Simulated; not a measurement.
What LDA and CCSD(T) cost for CH4GeO2

CH4GeO2 (SMILES O=[C](O)[GeH3]) has 8 atoms, and is taken here as neutral and with spin multiplicity 1. A run at the CCSD(T)/def2-TZVPP level (197 basis functions) took 2.1 min, on 2 threads of an Arm Neoverse V1. Every run below took under five minutes.

Neighbour distances: Ge–C 2.00 Å, C–O 1.20 to 1.34 Å, Ge–H 1.53 Å, O–H 0.97 Å. Single points, run with an electronic-structure code. Each one ran with 2 threads of an Arm Neoverse V1.

Method        Basis                       Energy (hartree)  Correlation energy (hartree)  HOMO–LUMO gap (eV)  Dipole (D)  Wall time  Notes
LDA           def2-TZVPP (197 functions)  −2263.44484       –                             4.72                –           1.3 s
BLYP-D4       def2-TZVPP (197 functions)  −2268.07514       –                             4.79                –           2.2 s
B97M-V        def2-TZVPP (197 functions)  −2267.61194       –                             5.42                –           11 s
r²SCAN-D4     def2-TZVPP (197 functions)  −2267.94149       –                             5.26                1.41        6.0 s      also forces
CAM-B3LYP-D4  def2-TZVPP (197 functions)  −2268.10160       –                             9.92                –           4.0 s
HSE06-D4      def2-TZVPP (197 functions)  −2267.56999       –                             6.52                –           3.6 s
PBE0-D4       def2-TZVPP (197 functions)  −2267.57864       –                             7.31                –           3.3 s
PBE-QIDH      def2-TZVPP (197 functions)  −2267.21806       –                             –                   –           6.5 s      12 frozen orbitals
MP2           def2-QZVPP (380 functions)  −2266.61891       −1.19736                      –                   –           24 s       12 frozen orbitals
RPA@PBE       def2-TZVPP (197 functions)  −2266.68257       −1.38122                      –                   –           5.5 s      12 frozen orbitals
CCSD(T)       def2-TZVPP (197 functions)  −2266.30663       −0.93583                      –                   –           2.1 min    12 frozen orbitals

At the same numerical settings on the same kind of machine, PBE-QIDH/def2-TZVPP took about 5.0 times as long as LDA/def2-TZVPP, RPA@PBE/def2-TZVPP about 4.2 times and CCSD(T)/def2-TZVPP about 95 times. No ratio to LDA/def2-TZVPP is drawn for r²SCAN-D4/def2-TZVPP or MP2/def2-QZVPP, since the runs differ in settings.

The CCSD(T)/def2-TZVPP run was launched with:
    dft run in.yaml --threads 2 --pin off --events-out ev --progress --plain --max-ram 4352MiB

Times are wall-clock times, each measured once on a shared host, where other jobs can slow it. The times of the program are those of a development build of December 2026. Unless noted, its times include a search for a lower state from other starts. Results belong to these settings; their convergence is not shown here.
